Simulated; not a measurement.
# How long does r²SCAN take for Mg2AgHg?

The system is a crystal of composition Mg2AgHg. A relaxation of cell and atoms at the r²SCAN level (4 atoms, 12×12×12 k mesh) needed 57 s, on 1 thread of an Arm Neoverse V2. Every run below took under a minute.

Starting cell: 4 atoms, space group Fm-3m, edges of 4.766 Å, angles of 60°, 19.13 Å³ per atom. Relaxations of cell and atoms, run with an electronic-structure code. Settings: a 12×12×12 k mesh; no spin polarisation. Each run used 1 thread of an Arm Neoverse V2.
- PBE (plane waves to 420 eV with PAW): 37 s; relaxed volume 19.80 Å³/atom, no gap
- r²SCAN (plane waves to 500 eV with PAW): 57 s; relaxed volume 19.08 Å³/atom, no gap

No cost ratio is given, since the runs differ in settings.

The r²SCAN run was launched with `dft run input.yaml --threads 1 --pin off --max-ram 2560MiB --backend cpu --events-out ev --progress --plain --runs-dir out`.

Times are wall-clock times, each measured once on a host shared with other jobs, which makes it rough. The times of the program are those of a development build of December 2026. The results hold for the settings shown, and need not be converged.
